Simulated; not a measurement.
The cost of calculations on BSiH2OF

BSiH2OF (SMILES O=[SiH]BF) has 6 atoms, and is taken here as neutral and with spin multiplicity 1. A run at the r²SCAN-D4/def2-SVP level (70 basis functions) took 0.86 s, on 1 thread of an Intel Xeon 6975P-C (Granite Rapids). Every run below took under ten seconds.

Neighbour distances include: Si–O 1.51 Å, B–Si 1.98 Å, B–F 1.31 Å, Si–H 1.47 Å. Single points, computed with an electronic-structure code. Hardware for each run: 1 thread of an Intel Xeon 6975P-C (Granite Rapids).

Method     Basis                    Energy (hartree)  HOMO–LUMO gap (eV)  Wall time  Notes
r²SCAN-D4  def2-SVP (70 functions)  −490.24899        2.58                0.86 s     no search from other starts
HF         STO-3G (26 functions)    −482.97856        –                   0.10 s

No cost ratio is given, since the runs differ in settings.

The r²SCAN-D4/def2-SVP run was launched with:
    dft run input.yaml --threads 1 --pin off --max-ram 2610MiB --events-out events.jsonl --progress --plain --runs-dir runs

Times are wall-clock times, each measured once on a host shared with other jobs, which makes it rough. The times of the program are those of a development build of December 2026. Unless noted, its times include a search for a lower state from other starts. The results hold for the settings shown, and need not be converged.
